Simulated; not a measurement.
# CH7AsSi: results and run times by method

CH7AsSi (SMILES C[SiH-][AsH3+]) has 10 atoms, and is taken here as neutral and with spin multiplicity 1. A run at the r²SCAN-D4/def2-SVP level (99 basis functions) needed 1.7 s, on 2 threads of an Arm Neoverse V1. Every run below took under ten seconds.

Neighbour distances include: Si–As 2.54 Å, Si–C 1.93 Å, As–H 1.48 to 1.52 Å, Si–H 1.51 Å. Single points, computed with an electronic-structure code. Each run used 2 threads of an Arm Neoverse V1.
- r²SCAN-D4 (def2-SVP, 99 functions; no search from other starts): 1.7 s; energy −2567.14749 hartree
- HF (STO-3G, 39 functions): 0.18 s; energy −2536.28070 hartree

No cost ratio is given, since the runs differ in settings.

The r²SCAN-D4/def2-SVP run was launched with `dft run input.yaml --threads 2 --pin off --max-ram 4350MiB --events-out events.jsonl --progress --plain --runs-dir runs`.

Each time is the wall time of a single run on a shared host, where other jobs can slow it. The times of the program are those of a development build of December 2026. Unless noted, its times include a search for a lower state from other starts. The results hold for the settings shown, and need not be converged.
